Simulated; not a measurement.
# Ga2H4O2F2 at 2 levels of theory: results, times and hardware

Ga2H4O2F2 (SMILES [OH+]=[Ga-]([F])[GaH-]([OH2+])[F]) has 10 atoms, and is taken here as neutral and with spin multiplicity 1. A run at the r²SCAN-D4/def2-SVP level (140 basis functions) finished in 3.9 s, on 2 threads of an Arm Neoverse V1. Every run below took under ten seconds.

Neighbour distances include: Ga–Ga 2.46 Å, Ga–F 1.76 to 1.92 Å, Ga–O 1.74 to 2.12 Å, Ga–H 1.54 Å. Single points, run with an electronic-structure code. Each run used 2 threads of an Arm Neoverse V1.

| Method | Basis | Energy (hartree) | HOMO–LUMO gap (eV) | Wall time | Notes |
| --- | --- | --- | --- | --- | --- |
| r²SCAN-D4 | def2-SVP (140 functions) | −4201.46281 | 5.02 | 3.9 s | no search from other starts |
| HF | STO-3G (60 functions) | −4147.88569 | – | 0.62 s |  |

No cost ratio is given, since the runs differ in settings.

The r²SCAN-D4/def2-SVP run was launched with `dft run input.yaml --threads 2 --pin off --max-ram 6090MiB --events-out events.jsonl --progress --plain --runs-dir runs`.

Times are wall-clock times, each measured once on a shared host, where other jobs can slow it. The program was a development build of December 2026, and later builds may differ in speed. Unless noted, its times include a search for a lower state from other starts. The results hold for the settings shown, and need not be converged.
